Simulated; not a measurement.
# How long does HSE06 take for RbK2LuV2O8?

The system is a crystal of composition RbK2LuV2O8. A run at the HSE06 level (14 atoms, 6×6×2 k mesh) took 3.8 min, on one NVIDIA H100 GPU and 2 threads of an AMD EPYC 7R13 (Zen 3). Every run below took under five minutes.

Cell: 14 atoms, space group P-3m1, edges of 5.883, 5.883 and 7.592 Å, angles of 90°, 90° and 120°, 16.25 Å³ per atom. Single points with forces, stress and bands on a path, computed with an electronic-structure code. Settings: no spin polarisation. Hardware for each run: one NVIDIA H100 GPU and 2 threads of an AMD EPYC 7R13 (Zen 3).

| Method | Basis | k mesh | Gap (eV) | Pressure (GPa) | Largest force (eV/Å) | Wall time | Notes |
| --- | --- | --- | --- | --- | --- | --- | --- |
| PBE | PAW, 420 eV | 6×6×4 | 3.43 | 3.3 | 0.461 | 37 s | also fields on a grid |
| r²SCAN | PAW, 500 eV | 6×6×4 | 3.80 | 0.0 | 0.004 | 25 s | also fields on a grid |
| HSE06 | PAW, 420 eV | 6×6×2 | 5.00 | −0.6 | 0.790 | 3.8 min |  |
| PBE0 | PAW, 420 eV | 6×6×2 | 5.77 | −0.6 | 0.800 | 2.7 min |  |

No ratio to PBE is drawn for r²SCAN, HSE06 or PBE0, since the runs differ in settings.

Starting cell: 14 atoms, space group P-3m1, edges of 5.955, 5.955 and 7.752 Å, angles of 90°, 90° and 120°, 17.01 Å³ per atom. Relaxation of cell and atoms, computed with an electronic-structure code. Settings: plane waves to 500 eV with PAW; a 6×6×4 k mesh; no spin polarisation. r²SCAN took 66 s on one NVIDIA H100 GPU and 2 threads of an AMD EPYC 7R13 (Zen 3). Result: relaxed volume 16.25 Å³/atom, gap 3.80 eV.

Each time is the wall time of a single run on a shared host, where other jobs can slow it. Other jobs may have used the GPU too. The program was a development build of December 2026, and later builds may differ in speed. Gaps are read on the k mesh, which can miss the band edges. Results belong to these settings; their convergence is not shown here.
